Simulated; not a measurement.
# How long does HSE06 take for Ba2Si?

The system is a crystal of composition Ba2Si. A run at the HSE06 level (3 atoms, 4×4×4 k mesh) took 2.1 min, on 2 threads of an Arm Neoverse N1. Every run below took under five minutes.

Cell: 3 atoms, space group Fm-3m, edges of 5.647 Å, angles of 60°, 42.44 Å³ per atom. Single points with forces and stress, run with an electronic-structure code. Settings: a 4×4×4 k mesh; no spin polarisation.

| Method | Basis | Gap (eV) | Pressure (GPa) | Wall time | Hardware | Notes |
| --- | --- | --- | --- | --- | --- | --- |
| PBE | PAW, 420 eV | 0.05 | −0.1 | 0.88 s | 4 threads, Arm Neoverse N1 |  |
| r²SCAN | PAW, 500 eV | 0.19 | 0.0 | 2.6 s | 2 threads, Arm Neoverse V1 |  |
| HSE06 | PAW, 420 eV | 0.39 | 0.1 | 2.1 min | 2 threads, Arm Neoverse N1 | also bands on a path |
| PBE0 | PAW, 420 eV | 1.01 | 0.2 | 30 s | 2 threads, AMD EPYC 9B45 (Zen 5) | also bands on a path |

No ratio to PBE is drawn for r²SCAN, HSE06 or PBE0, since the runs differ in hardware and settings. From PBE to HSE06 the gap goes from 0.05 to 0.39 eV.

The starting cell is the same as above. Relaxation of cell and atoms, computed with an electronic-structure code. Further output: fields on a grid. Settings: plane waves to 420 eV with PAW; a 4×4×4 k mesh; no spin polarisation. HSE06 took 31 s on 2 threads of an AMD EPYC 9B45 (Zen 5). Result: relaxed volume 42.59 Å³/atom, gap 0.39 eV.

Starting cell: 3 atoms, space group Fm-3m, edges of 5.636 Å, angles of 60°, 42.20 Å³ per atom. Relaxations of cell and atoms, computed with an electronic-structure code. Settings: a 6×6×6 k mesh; no spin polarisation. Each run used 2 threads of an AMD EPYC 9B45 (Zen 5).

| Method | Basis | Relaxed volume (Å³/atom) | Gap (eV) | Wall time | Notes |
| --- | --- | --- | --- | --- | --- |
| PBEsol | PAW, 420 eV | 39.82 | none | 1.7 s |  |
| r²SCAN | PAW, 500 eV | 42.44 | 0.19 | 4.0 s | also fields on a grid |

No ratio is drawn from the two times, since the runs differ in settings.

The HSE06 (single point) run was launched with `dft run input.yaml --threads 2 --pin off --max-ram 2211MiB --backend cpu --events-out ev --progress --plain --runs-dir out`.

Times are wall-clock times, each measured once on a shared host, where other jobs can slow it. The program was a development build of December 2026, and later builds may differ in speed. Gaps are read on the k mesh, which can miss the band edges. The results hold for the settings shown, and need not be converged.
